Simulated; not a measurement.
# C2H3FS2 at 12 levels of theory: results, times and hardware

C2H3FS2 (SMILES FC1SCS1) has 8 atoms, and is taken here as neutral and with spin multiplicity 1. A run at the CCSD(T)/def2-TZVPP level (219 basis functions) finished in 38 s, on 2 threads of an Intel Xeon 6975P-C (Granite Rapids). Every run below took under a minute.

Neighbour distances: C–S 1.81 Å, C–F 1.37 Å, C–H 1.09 Å. Single points, computed with an electronic-structure code. Hardware for each run: 2 threads of an Intel Xeon 6975P-C (Granite Rapids).

| Method | Basis | Energy (hartree) | Correlation energy (hartree) | HOMO–LUMO gap (eV) | Dipole (D) | Wall time | Notes |
| --- | --- | --- | --- | --- | --- | --- | --- |
| LDA | def2-TZVPP (219 functions) | −970.23533 | – | 3.65 | – | 1.8 s |  |
| BLYP-D4 | def2-TZVPP (219 functions) | −974.28453 | – | 3.69 | – | 3.0 s |  |
| B97M-V | def2-TZVPP (219 functions) | −974.07686 | – | 4.32 | – | 10 s |  |
| r²SCAN-D4 | def2-TZVPP (219 functions) | −974.17556 | – | 4.15 | 1.70 | 6.0 s | also forces |
| HF | ANO-RCC-VTZP (200 functions) | −974.34448 | – | – | – | 4.3 s |  |
| BHLYP-D4 | def2-TZVPP (219 functions) | −974.22913 | – | 8.16 | – | 4.5 s |  |
| HSE06-D4 | def2-TZVPP (219 functions) | −973.83656 | – | 5.19 | – | 4.6 s |  |
| PBE0-D4 | def2-TZVPP (219 functions) | −973.85991 | – | 5.98 | – | 4.2 s |  |
| B2PLYP | def2-TZVPP (219 functions) | −973.93671 | – | – | – | 8.0 s | 13 frozen orbitals |
| MP2 | def2-QZVPP (401 functions) | −973.07394 | −1.00063 | – | – | 28 s | 13 frozen orbitals |
| RPA@PBE | def2-TZVPP (219 functions) | −973.45936 | −1.48026 | – | – | 7.0 s | 13 frozen orbitals |
| CCSD(T) | def2-TZVPP (219 functions) | −973.04832 | −1.00531 | – | – | 38 s | 13 frozen orbitals |

With matching settings and hardware, B2PLYP/def2-TZVPP took about 4.6 times as long as LDA/def2-TZVPP, RPA@PBE/def2-TZVPP about 4.0 times and CCSD(T)/def2-TZVPP about 22 times. No ratio to LDA/def2-TZVPP is drawn for r²SCAN-D4/def2-TZVPP or MP2/def2-QZVPP, since the runs differ in settings.

The CCSD(T)/def2-TZVPP run was launched with `dft run in.yaml --threads 2 --pin off --events-out ev --progress --plain --max-ram 4352MiB`.

Times are wall-clock times, each measured once on a host shared with other jobs, which makes it rough. The times of the program are those of a development build of December 2026. Unless noted, its times include a search for a lower state from other starts. The results hold for the settings shown, and need not be converged.
